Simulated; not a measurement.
# Li5SnP3 at 2 levels of theory: results, times and hardware

The system is a crystal of composition Li5SnP3. A run at the r²SCAN level (18 atoms, 6×6×4 k mesh) finished in 82 s, on 1 thread of an Intel Xeon 6975P-C (Granite Rapids). Every run below took under five minutes.

Cell: 18 atoms, space group C2/c, edges of 7.331, 7.331 and 8.499 Å, angles of 106.9°, 106.9° and 48.4°, 17.98 Å³ per atom. Single points with forces, stress, populations and field gradients, run with an electronic-structure code. Settings: a 6×6×4 k mesh; no spin polarisation. Each one ran with 1 thread of an Intel Xeon 6975P-C (Granite Rapids).
- PBE (plane waves to 420 eV with PAW): 46 s; no gap, pressure −0.1 GPa, largest force 0.058 eV/Å
- r²SCAN (plane waves to 500 eV with PAW): 82 s; gap 0.02 eV, pressure −0.9 GPa, largest force 0.249 eV/Å

No cost ratio is given, since the runs differ in settings.

The r²SCAN run was launched with `dft run input.yaml --threads 1 --pin off --max-ram 2560MiB --backend cpu --events-out ev --progress --plain --runs-dir out`.

Each time is the wall time of a single run on a shared host, where other jobs can slow it. The program was a development build of December 2026, and later builds may differ in speed. Gaps are read on the k mesh, which can miss the band edges. The results hold for the settings shown, and need not be converged.
